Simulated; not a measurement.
What LDA and CCSD(T) cost for C3H6OS

C3H6OS (SMILES SCC1CO1) has 11 atoms, and is taken here as neutral and with spin multiplicity 1. A run at the CCSD(T)/def2-TZVPP level (250 basis functions) finished in 2.5 min, on 4 threads of an Arm Neoverse V1. Every run below took under five minutes.

Neighbour distances include: C–S 1.81 Å, C–O 1.42 Å, C–C 1.46 to 1.50 Å, S–H 1.34 Å. Single points, run with an electronic-structure code. Each one ran with 4 threads of an Arm Neoverse V1.

Method      Basis                       Energy (hartree)  Correlation energy (hartree)  HOMO–LUMO gap (eV)  Dipole (D)  Wall time  Notes
LDA         def2-TZVPP (250 functions)  −588.38055        –                             5.19                –           1.2 s
BLYP-D4     def2-TZVPP (250 functions)  −591.32791        –                             5.18                –           2.2 s
B97M-V      def2-TZVPP (250 functions)  −591.26778        –                             5.83                –           9.5 s
r²SCAN-D4   def2-TZVPP (250 functions)  −591.25348        –                             5.88                1.22        4.7 s      also forces
HSE06-D4    def2-TZVPP (250 functions)  −591.01589        –                             6.69                –           3.0 s
PBE0-D4     def2-TZVPP (250 functions)  −591.03420        –                             7.47                –           2.8 s
r²SCAN0-D4  def2-TZVPP (250 functions)  −591.22630        –                             7.90                –           4.8 s
B2PLYP      def2-TZVPP (250 functions)  −591.10032        –                             –                   –           5.5 s      9 frozen orbitals
MP2         def2-QZVPP (478 functions)  −590.53107        −0.98294                      –                   –           23 s       9 frozen orbitals
RPA@PBE     def2-TZVPP (250 functions)  −590.96097        −1.48802                      –                   –           5.5 s      9 frozen orbitals
CCSD(T)     def2-TZVPP (250 functions)  −590.52695        −0.99907                      –                   –           2.5 min    9 frozen orbitals

At the same numerical settings on the same kind of machine, B2PLYP/def2-TZVPP took about 4.6 times as long as LDA/def2-TZVPP, RPA@PBE/def2-TZVPP about 4.6 times and CCSD(T)/def2-TZVPP about 130 times. No ratio to LDA/def2-TZVPP is drawn for r²SCAN-D4/def2-TZVPP or MP2/def2-QZVPP, since the runs differ in settings.

The CCSD(T)/def2-TZVPP run was launched with:
    dft run in.yaml --threads 4 --pin off --events-out ev --progress --plain --max-ram 10444MiB

Each time is the wall time of a single run on a shared host, where other jobs can slow it. The program was a development build of December 2026, and later builds may differ in speed. Unless noted, its times include a search for a lower state from other starts. The results hold for the settings shown, and need not be converged.
